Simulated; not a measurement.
# What r²SCAN and CCSD(T) cost for CuSi2H5

CuSi2H5 (SMILES [SiH2+][Cu-][SiH3]) has 8 atoms, and is taken here as neutral and with spin multiplicity 1. A run at the CCSD(T)/def2-TZVP level (149 basis functions) finished in 61 s, on 1 thread of an Intel Xeon Platinum 8375C (Ice Lake).

Neighbour distances: Cu–Si 2.11 to 2.23 Å, Si–H 1.49 to 1.51 Å. Single points, run with an electronic-structure code. Hardware for each run: 1 thread of an Intel Xeon Platinum 8375C (Ice Lake).
- PBE0 (def2-TZVPD, 179 functions; also forces): 12 s; energy −2221.98071 hartree, HOMO–LUMO gap 3.38 eV, dipole 2.15 D
- CCSD(T) (def2-TZVP, 149 functions; 15 frozen orbitals): 61 s; energy −2220.56736 hartree, correlation energy −0.93455 hartree

No ratio is drawn from the two times, since the runs differ in settings.

Another geometry was used too. Neighbour distances: Cu–Si 2.27 to 2.37 Å, Si–H 1.49 Å. Single point, computed with an electronic-structure code. Settings: def2-SVP (92 functions); no search from other starts. r²SCAN-D4 took 2.9 s on 1 thread of an Intel Xeon Platinum 8375C (Ice Lake). Result: energy −2221.95836 hartree, HOMO–LUMO gap 0.81 eV.

The CCSD(T)/def2-TZVP run was launched with `dft run input.yaml --threads 1 --pin off --max-ram 2610MiB --events-out events.jsonl --progress --plain --runs-dir runs`.

Times are wall-clock times, each measured once on a shared host, where other jobs can slow it. The program was a development build of December 2026, and later builds may differ in speed. Unless noted, its times include a search for a lower state from other starts. Results belong to these settings; their convergence is not shown here.
